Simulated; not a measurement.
# The cost of calculations on C2H9AlSi

C2H9AlSi (SMILES CC[SiH2][AlH2]) has 13 atoms, and is taken here as neutral and with spin multiplicity 1. A run at the CCSD(T)/def2-TZVPP level (272 basis functions) took 2.0 min, on 4 threads of an Arm Neoverse V1. Every run below took under five minutes.

Neighbour distances include: Al–Si 2.46 Å, Si–C 1.89 Å, C–C 1.52 Å, Si–H 1.50 Å. Single points, computed with an electronic-structure code. Each one ran with 4 threads of an Arm Neoverse V1.

| Method | Basis | Energy (hartree) | Correlation energy (hartree) | HOMO–LUMO gap (eV) | Dipole (D) | Wall time | Notes |
| --- | --- | --- | --- | --- | --- | --- | --- |
| PBE-D4 | def2-TZVPP (272 functions) | −613.16674 | – | 3.46 | 1.00 | 2.9 s | also forces |
| r²SCAN-D4 | def2-TZVPP (272 functions) | −613.46503 | – | 3.94 | 0.99 | 5.5 s | also forces |
| B3LYP-D4 | def2-TZVPP (272 functions) | −613.64429 | – | 4.91 | 0.93 | 5.5 s | also forces |
| PBE0-D4 | def2-TZVPP (272 functions) | −613.23972 | – | 5.28 | – | 3.4 s |  |
| ωB97X-V | def2-TZVPP (272 functions) | −613.46683 | – | 9.42 | – | 9.0 s |  |
| B2PLYP | def2-TZVPP (272 functions) | −613.24891 | – | – | – | 6.5 s | 12 frozen orbitals |
| MP2 | def2-QZVPP (524 functions) | −612.47738 | −0.60233 | – | – | 26 s | 12 frozen orbitals |
| CCSD(T) | def2-TZVPP (272 functions) | −612.50691 | −0.65167 | – | – | 2.0 min | 12 frozen orbitals |

With matching settings and hardware, r²SCAN-D4/def2-TZVPP took about 1.9 times as long as PBE-D4/def2-TZVPP, and B3LYP-D4/def2-TZVPP about 1.9 times. No ratio to PBE-D4/def2-TZVPP is drawn for the other higher levels, since the runs differ in settings.

The CCSD(T)/def2-TZVPP run was launched with `dft run in.yaml --threads 4 --pin off --events-out ev --progress --plain --max-ram 10444MiB`.

Each time is the wall time of a single run on a shared host, where other jobs can slow it. The program was a development build of December 2026, and later builds may differ in speed. Unless noted, its times include a search for a lower state from other starts. The results hold for the settings shown, and need not be converged.
